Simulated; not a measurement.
The cost of calculations on AlSiH2O

AlSiH2O (SMILES [Al][O][SiH2+]) has 5 atoms, and is taken here with a charge of +1 and with spin multiplicity 1. A run at the CCSD(T)/def2-TZVPP level (143 basis functions) needed 4.8 s, on 2 threads of an Intel Xeon 6975P-C (Granite Rapids).

Neighbour distances: Si–O 1.55 Å, Al–O 1.84 Å, Si–H 1.47 Å. Single points, run with an electronic-structure code. Each run used 2 threads of an Intel Xeon 6975P-C (Granite Rapids).

Method   Basis                       Energy (hartree)  Correlation energy (hartree)  HOMO–LUMO gap (eV)  Wall time  Notes
PBE0     def2-TZVPD (144 functions)  −607.85711        –                             3.57                1.8 s      also forces
CCSD(T)  def2-TZVPP (143 functions)  −607.17148        −0.42041                      –                   4.8 s      11 frozen orbitals

No ratio is drawn from the two times, since the runs differ in settings.

Another geometry was used too. Neighbour distances: Si–O 1.57 Å, Al–O 1.77 Å, Si–H 1.45 Å. Single point, computed with an electronic-structure code. Settings: def2-SVP (60 functions); no search from other starts. r²SCAN-D4 took 0.50 s on 2 threads of an Intel Xeon 6975P-C (Granite Rapids). Result: energy −607.79207 hartree, HOMO–LUMO gap 1.54 eV.

The CCSD(T)/def2-TZVPP run was launched with:
    dft run input.yaml --threads 2 --pin off --max-ram 4350MiB --events-out events.jsonl --progress --plain --runs-dir runs

Times are wall-clock times, each measured once on a host shared with other jobs, which makes it rough. The program was a development build of December 2026, and later builds may differ in speed. Unless noted, its times include a search for a lower state from other starts. The results hold for the settings shown, and need not be converged.
